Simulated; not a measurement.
# BSiNH5OCl: results and run times by method

BSiNH5OCl has 10 atoms, and is taken here as neutral and with spin multiplicity 1. A run at the CCSD(T)/def2-TZVPP level (247 basis functions) took 2.0 min, on 4 threads of an Arm Neoverse V2. Every run below took under five minutes.

Neighbour distances include: Si–Cl 2.07 Å, Si–O 1.63 Å, Si–N 1.85 Å, B–Si 1.93 Å. Single points, computed with an electronic-structure code. Each one ran with 4 threads of an Arm Neoverse V2.

| Method | Basis | Energy (hartree) | Correlation energy (hartree) | HOMO–LUMO gap (eV) | Dipole (D) | Wall time | Notes |
| --- | --- | --- | --- | --- | --- | --- | --- |
| PBE-D4 | def2-TZVPP (247 functions) | −907.20987 | – | 4.84 | 3.47 | 2.2 s | also forces |
| r²SCAN-D4 | def2-TZVPP (247 functions) | −907.59232 | – | 5.36 | 3.51 | 4.5 s | also forces |
| B3LYP-D4 | def2-TZVPP (247 functions) | −907.78376 | – | 6.43 | 3.40 | 4.2 s | also forces |
| PBE0-D4 | def2-TZVPP (247 functions) | −907.28413 | – | 6.87 | – | 2.6 s |  |
| ωB97X-V | def2-TZVPP (247 functions) | −907.56604 | – | 11.18 | – | 7.0 s |  |
| B2PLYP | def2-TZVPP (247 functions) | −907.35943 | – | – | – | 4.8 s | 13 frozen orbitals |
| MP2 | def2-QZVPP (461 functions) | −906.51169 | −0.94928 | – | – | 18 s | 13 frozen orbitals |
| CCSD(T) | def2-TZVPP (247 functions) | −906.49095 | −0.95780 | – | – | 2.0 min | 13 frozen orbitals |

On like hardware and at like settings, r²SCAN-D4/def2-TZVPP took about 2.0 times as long as PBE-D4/def2-TZVPP, and B3LYP-D4/def2-TZVPP about 1.8 times. No ratio to PBE-D4/def2-TZVPP is drawn for the other higher levels, since the runs differ in settings.

The CCSD(T)/def2-TZVPP run was launched with `dft run in.yaml --threads 4 --pin off --events-out ev --progress --plain --max-ram 10444MiB`.

Times are wall-clock times, each measured once on a shared host, where other jobs can slow it. The program was a development build of December 2026, and later builds may differ in speed. Unless noted, its times include a search for a lower state from other starts. The results hold for the settings shown, and need not be converged.
